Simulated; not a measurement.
# The cost of calculations on C2HClF

C2HClF has 5 atoms, and is taken here as neutral and with spin multiplicity 2. A run at the CCSD(T)/def2-TZVPP level (149 basis functions) finished in 91 s, on 2 threads of an Intel Xeon Platinum 8259CL (Cascade Lake). Every run below took under five minutes.

Neighbour distances: C–Cl 1.71 Å, C–F 1.30 Å, C–C 1.31 Å, C–H 1.09 Å. Single points, run with an electronic-structure code. Settings: def2-TZVPP (149 functions); unrestricted. Hardware for each run: 2 threads of an Intel Xeon Platinum 8259CL (Cascade Lake).
- PBE-D4: 3.4 s; energy −636.44765 hartree
- r²SCAN-D4: 6.5 s; energy −636.70677 hartree
- B3LYP-D4: 3.7 s; energy −636.84008 hartree
- PBE0-D4: 4.9 s; energy −636.48402 hartree
- ωB97M-V: 12 s; energy −636.74158 hartree
- CCSD(T) (8 frozen orbitals): 91 s; energy −636.00736 hartree, correlation energy −0.77121 hartree

No ratio to PBE-D4 is drawn for the higher levels, because of different settings or searches for a lower state. ⟨S²⟩ of the unrestricted determinant reaches 0.97, against 0.75 for a pure spin state.

The CCSD(T) run was launched with `dft run in.yaml --threads 2 --pin off --events-out ev --progress --plain --max-ram 4352MiB`.

Times are wall-clock times, each measured once on a shared host, where other jobs can slow it. The program was a development build of December 2026, and later builds may differ in speed. Unless noted, its times include a search for a lower state from other starts. The results hold for the settings shown, and need not be converged.
